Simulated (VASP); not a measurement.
# What PBE and r²SCAN cost for KNaW4O12

The system is a crystal of composition KNaW4O12. A run at the r²SCAN level (18 atoms, 6×6×5 k mesh) took 16 min in VASP, with 4 MPI ranks on an AMD EPYC 7R13 (Zen 3).

Cell: 18 atoms, space group P4/mmm, edges of 5.546, 5.546 and 7.849 Å, angles of 90°, 13.41 Å³ per atom. Single points with forces, stress and field gradients, run with VASP 6.6.1. Settings: plane waves to 520 eV with PAW (K_sv, Na_pv, O, W_sv); no spin polarisation.

| Method | k mesh | Gap (eV) | Pressure (GPa) | Largest force (eV/Å) | Wall time | Hardware |
| --- | --- | --- | --- | --- | --- | --- |
| PBE | 6×6×4 | none | −5.9 | 0.076 | 15 min | 1 MPI rank, AMD EPYC (Zen 5) |
| r²SCAN | 6×6×5 | none | −11.0 | 0.088 | 16 min | 4 MPI ranks, AMD EPYC 7R13 (Zen 3) |

No cost ratio is given, since the runs differ in hardware and settings. The time of r²SCAN includes a first step with PBE, which took 3.8 min. A busy host probably lengthened the run of r²SCAN.

Each step of the r²SCAN run was launched with `mpirun -np 4 vasp_std > vasp.out`.

Times are wall-clock times, each measured once on a shared host, where other jobs can slow it. Results belong to these settings; their convergence is not shown here.
